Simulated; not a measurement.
# How long does CCSD(T) take for BP2H3?

BP2H3 has 6 atoms, and is taken here with a charge of +1 and with spin multiplicity 2. A run at the CCSD(T)/def2-TZVPP level (157 basis functions) finished in 72 s, on 2 threads of an Arm Neoverse V1. Every run below took under five minutes.

Neighbour distances: P–P 2.25 Å, B–P 1.89 Å, P–H 1.43 Å, B–H 1.18 Å. Single points, computed with an electronic-structure code. Settings: unrestricted. Hardware for each run: 2 threads of an Arm Neoverse V1.

| Method | Basis | Energy (hartree) | Correlation energy (hartree) | Wall time | Notes |
| --- | --- | --- | --- | --- | --- |
| PBE-D4 | def2-TZVPP (157 functions) | −708.65589 | – | 6.5 s |  |
| r²SCAN-D4 | def2-TZVPP (157 functions) | −708.94005 | – | 17 s |  |
| B3LYP-D4 | def2-TZVPP (157 functions) | −709.05522 | – | 15 s |  |
| PBE0-D4 | def2-TZVPP (157 functions) | −708.71504 | – | 13 s |  |
| ωB97M-V | def2-TZVPP (157 functions) | −708.94109 | – | 41 s |  |
| B2PLYP | def2-TZVPP (157 functions) | −708.72811 | – | 18 s | 11 frozen orbitals |
| MP2 | def2-QZVPP (287 functions) | −707.98339 | −0.37996 | 43 s | 11 frozen orbitals |
| CCSD(T) | def2-TZVPP (157 functions) | −708.00597 | −0.42300 | 72 s | 11 frozen orbitals |

No ratio to PBE-D4/def2-TZVPP is drawn for the higher levels, because of different settings or searches for a lower state.

The CCSD(T)/def2-TZVPP run was launched with `dft run in.yaml --threads 2 --pin off --events-out ev --progress --plain --max-ram 4352MiB`.

Each time is the wall time of a single run on a host shared with other jobs, which makes it rough. The program was a development build of December 2026, and later builds may differ in speed. Unless noted, its times include a search for a lower state from other starts. The results hold for the settings shown, and need not be converged.
